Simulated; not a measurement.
The cost of calculations on B2H2F4

B2H2F4 (SMILES F[BH-]1[F+][BH-](F)[F+]1) has 8 atoms, and is taken here as neutral and with spin multiplicity 1. A run at the CCSD(T)/def2-TZVPP level (214 basis functions) finished in 2.1 min, on 4 threads of an Arm Neoverse V1. Every run below took under five minutes.

Neighbour distances: B–F 1.32 to 1.55 Å, B–H 1.19 Å. Single points, run with an electronic-structure code. Each one ran with 4 threads of an Arm Neoverse V1.

Method      Basis                       Energy (hartree)  Correlation energy (hartree)  HOMO–LUMO gap (eV)  Wall time  Notes
LDA         def2-TZVPP (214 functions)  −447.58365        –                             8.08                0.80 s
BLYP-D4     def2-TZVPP (214 functions)  −450.63163        –                             8.36                1.2 s
B97M-V      def2-TZVPP (214 functions)  −450.55636        –                             9.20                6.0 s
r²SCAN-D4   def2-TZVPP (214 functions)  −450.48688        –                             9.33                3.5 s      also forces
HF          cc-pVDZ (94 functions)      −448.50663        –                             –                   1.4 s      also forces
HSE06-D4    def2-TZVPP (214 functions)  −450.20926        –                             10.22               2.0 s
PBE0-D4     def2-TZVPP (214 functions)  −450.22893        –                             11.01               1.9 s
r²SCAN0-D4  def2-TZVPP (214 functions)  −450.43311        –                             11.68               3.2 s
PBE-QIDH    def2-TZVPP (214 functions)  −450.17996        –                             –                   3.7 s      6 frozen orbitals
MP2         def2-QZVPP (402 functions)  −450.03813        −1.31994                      –                   13 s       6 frozen orbitals
RPA@PBE     def2-TZVPP (214 functions)  −450.46634        −1.84221                      –                   3.4 s      6 frozen orbitals
CCSD(T)     def2-TZVPP (214 functions)  −449.95810        −1.25994                      –                   2.1 min    6 frozen orbitals

At the same numerical settings on the same kind of machine, PBE-QIDH/def2-TZVPP took about 3.0 times as long as BLYP-D4/def2-TZVPP, RPA@PBE/def2-TZVPP about 2.7 times and CCSD(T)/def2-TZVPP about 100 times. No ratio to BLYP-D4/def2-TZVPP is drawn for r²SCAN-D4/def2-TZVPP or MP2/def2-QZVPP, since the runs differ in settings.

The CCSD(T)/def2-TZVPP run was launched with:
    dft run in.yaml --threads 4 --pin off --events-out ev --progress --plain --max-ram 10444MiB

Times are wall-clock times, each measured once on a host shared with other jobs, which makes it rough. The times of the program are those of a development build of December 2026. Unless noted, its times include a search for a lower state from other starts. The results hold for the settings shown, and need not be converged.
